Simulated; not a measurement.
What HF and r²SCAN cost for Si3H5Br

Si3H5Br (SMILES [SiH3][SiH2][Si]Br) has 9 atoms, and is taken here as neutral and with spin multiplicity 3, which need not be its ground state. A run at the r²SCAN-D4/def2-SVP level (111 basis functions) finished in 3.6 s, on 2 threads of an Arm Neoverse V2. Every run below took under ten seconds.

Neighbour distances: Si–Br 2.32 Å, Si–Si 2.29 to 2.31 Å, Si–H 1.46 to 1.48 Å. Single points, run with an electronic-structure code. Settings: unrestricted. Each one ran with 2 threads of an Arm Neoverse V2.

Method     Basis                     Energy (hartree)  Wall time  Notes
r²SCAN-D4  def2-SVP (111 functions)  −3444.92288       3.6 s      no search from other starts
HF         STO-3G (50 functions)     −3404.37719       0.32 s

No cost ratio is given, since the runs differ in settings.

The r²SCAN-D4/def2-SVP run was launched with:
    dft run input.yaml --threads 2 --pin off --max-ram 4350MiB --events-out events.jsonl --progress --plain --runs-dir runs

Times are wall-clock times, each measured once on a host shared with other jobs, which makes it rough. The program was a development build of December 2026, and later builds may differ in speed. Unless noted, its times include a search for a lower state from other starts. The results hold for the settings shown, and need not be converged.
